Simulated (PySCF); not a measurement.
# C3H8NO4S2 at 2 levels of theory: results, times and hardware

C3H8NO4S2 (SMILES CCS(=O)(=O)[N-]S(C)(=O)=O) has 18 atoms, and is taken here with a charge of −1 and with spin multiplicity 1. An NMR calculation at the PBE0/pcSseg-1 level (224 basis functions) needed 44 s in PySCF, on 1 thread of an Arm Neoverse V1. Every run below took under five minutes.

Neighbour distances include: S–O 1.46 to 1.48 Å, N–S 1.61 Å, C–S 1.79 to 1.80 Å, C–C 1.51 Å. NMR calculations, run with PySCF 2.14.0 (with in-house routines). Settings: pcSseg-1 (224 functions); density fitting. Each run used 1 thread of an Arm Neoverse V1.

| Method | Mean C shielding (ppm) | Mean H shielding (ppm) | HOMO–LUMO gap (eV) | Wall time | Notes |
| --- | --- | --- | --- | --- | --- |
| KT3 | 146.9 | 29.19 | 5.90 | 62 s |  |
| PBE0 | 147.9 | 29.00 | 8.78 | 44 s | continuum solvent, cyclohexane |

No ratio is drawn from the two times, since the runs differ in settings.

Times are wall-clock times, each measured once on a shared host, where other jobs can slow it. The results hold for the settings shown, and need not be converged.
